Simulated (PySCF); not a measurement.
# RaHO: results and run times by method

RaHO has 3 atoms, and is taken here with a charge of +1 and with spin multiplicity 1. A run at the PBE0 level (59 basis functions) finished in 0.90 s in PySCF, on 2 threads of an Arm Neoverse V1, building on an earlier run. Every run below took under ten seconds.

Neighbour distances: Ra–O 2.26 Å, O–H 0.96 Å. Single points with forces, run with PySCF 2.14.0. Settings: Ra CRENBL with ECP78, O def2-SVP, H def2-SVP (59 functions); density fitting; started from an earlier run. Each run used 2 threads of an Arm Neoverse V1.

| Method | Energy (hartree) | HOMO–LUMO gap (eV) | Wall time |
| --- | --- | --- | --- |
| BLYP | −99.65055 | 3.19 | 1.0 s |
| TPSS | −99.71412 | 3.63 | 1.4 s |
| PBE0 | −99.62294 | 5.44 | 0.90 s |
| TPSSh | −99.70253 | 4.42 | 1.2 s |

No ratio to BLYP is drawn for TPSS, PBE0 or TPSSh, because of a start from an earlier run.

The PBE0 run was launched with `OMP_NUM_THREADS=2 python run.py`.

Each time is the wall time of a single run on a host shared with other jobs, which makes it rough. The results hold for the settings shown, and need not be converged.
